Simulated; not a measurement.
# What HF and r²SCAN cost for CH2FLiOTe

CH2FLiOTe has 7 atoms, and is taken here as neutral and with spin multiplicity 1. A run at the r²SCAN-D4/def2-SVP level (87 basis functions) needed 6.6 s, on 1 thread of an Intel Xeon at 2.5 GHz (Skylake/Cascade Lake).

Neighbour distances include: C–Te 1.97 Å, Li–Te 2.71 Å, C–O 1.36 Å, Li–F 1.54 Å. Single points, run with an electronic-structure code. Each run used 1 thread of an Intel Xeon at 2.5 GHz (Skylake/Cascade Lake).

| Method | Basis | Energy (hartree) | Wall time | Notes |
| --- | --- | --- | --- | --- |
| r²SCAN-D4 | def2-SVP (87 functions) | −489.76522 | 6.6 s | no search from other starts; core potential |
| HF | STO-3G (49 functions) | −6764.92637 | 3.6 s |  |

No ratio is drawn from the two times, since the runs differ in settings.

The r²SCAN-D4/def2-SVP run was launched with `dft run input.yaml --threads 1 --pin off --max-ram 2610MiB --events-out events.jsonl --progress --plain --runs-dir runs`.

Each time is the wall time of a single run on a shared host, where other jobs can slow it. The program was a development build of December 2026, and later builds may differ in speed. Unless noted, its times include a search for a lower state from other starts. Results belong to these settings; their convergence is not shown here.
